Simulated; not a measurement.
# How long does r²SCAN take for Li2PdCd?

The system is a crystal of composition Li2PdCd. A relaxation of cell and atoms at the r²SCAN level (4 atoms, 14×14×14 k mesh) took 68 s, on 1 thread of an Arm Neoverse V1. Every run below took under five minutes.

Starting cell: 4 atoms, space group Fm-3m, edges of 4.380 Å, angles of 60°, 14.86 Å³ per atom. Relaxations of cell and atoms, run with an electronic-structure code. Settings: a 14×14×14 k mesh; no spin polarisation.
- PBE (plane waves to 420 eV with PAW): 60 s on 1 thread of an Arm Neoverse N1; relaxed volume 15.44 Å³/atom, no gap
- r²SCAN (plane waves to 500 eV with PAW): 68 s on 1 thread of an Arm Neoverse V1; relaxed volume 14.96 Å³/atom, no gap

No cost ratio is given, since the runs differ in hardware and settings.

The r²SCAN run was launched with `dft run input.yaml --threads 1 --pin off --max-ram 2560MiB --backend cpu --events-out ev --progress --plain --runs-dir out`.

Each time is the wall time of a single run on a host shared with other jobs, which makes it rough. The program was a development build of December 2026, and later builds may differ in speed. The results hold for the settings shown, and need not be converged.
